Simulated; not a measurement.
The cost of calculations on InH2S2F

InH2S2F (SMILES [F][In]([SH])[SH]) has 6 atoms, and is taken here as neutral and with spin multiplicity 3, which need not be its ground state. A run at the PBE0/def2-TZVPD level (206 basis functions) took 39 s, on 2 threads of an Arm Neoverse N1.

Neighbour distances: In–S 2.38 to 2.39 Å, In–F 1.96 Å, S–H 1.35 Å. Single point, run with an electronic-structure code. Settings: def2-TZVPD (206 functions); unrestricted; core potential. PBE0 took 39 s on 2 threads of an Arm Neoverse N1. Result: energy −1087.22145 hartree.

Another geometry was used too. Neighbour distances: In–S 2.42 Å, In–F 1.98 Å, S–H 1.32 to 1.33 Å. Single point, computed with an electronic-structure code. Settings: def2-SVP (86 functions); unrestricted; no search from other starts; core potential. r²SCAN-D4 took 4.5 s on 2 threads of an Arm Neoverse V1. Result: energy −1087.17154 hartree.

The PBE0/def2-TZVPD run was launched with:
    dft run input.yaml --threads 2 --pin off --max-ram 5220MiB --events-out events.jsonl --progress --plain --runs-dir runs

Times are wall-clock times, each measured once on a shared host, where other jobs can slow it. The program was a development build of December 2026, and later builds may differ in speed. Unless noted, its times include a search for a lower state from other starts. The results hold for the settings shown, and need not be converged.
